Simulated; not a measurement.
Timings for C4H14O5Si: PBE, CCSD(T) and more

C4H14O5Si has 24 atoms, and is taken here as neutral and with spin multiplicity 1. A run at the CCSD(T)/def2-TZVPP level needed 54 s, on one NVIDIA H100 GPU and 4 threads of an AMD EPYC 7R13 (Zen 3). Every run below took under a minute.

Neighbour distances: Si–O 1.64 to 1.66 Å, C–O 1.40 to 1.41 Å, O–H 0.96 to 0.97 Å, C–H 1.10 Å. No bond of normal length joins C4H12O4Si and H2O, which come within 1.89 Å. Single points, run with an electronic-structure code. Settings: def2-TZVPP. Hardware for each run: one NVIDIA H100 GPU and 4 threads of an AMD EPYC 7R13 (Zen 3).

Method     Energy (hartree)  Dipole (D)  Wall time  Notes
PBE-D4     −826.10988        2.24        5.1 s      also forces
r²SCAN-D4  −826.56783        2.28        5.6 s      also forces
B3LYP-D4   −826.93797        2.30        4.7 s      also forces
PBE0-D4    −826.16399        2.30        4.9 s      also forces
ωB97M-V    −826.65141        2.30        8.0 s      also forces
B2PLYP     −826.36237        –           4.7 s
MP2        −825.30689        –           6.5 s
CCSD(T)    −825.44813        –           54 s

No ratio to PBE-D4 is drawn for the higher levels, because of different settings or a GPU on a shared host.

Each time is the wall time of a single run on a shared host, where other jobs can slow it. Other jobs may have used the GPU too. The times of the program are those of a development build of December 2026. Unless noted, its times include a search for a lower state from other starts. The results hold for the settings shown, and need not be converged.
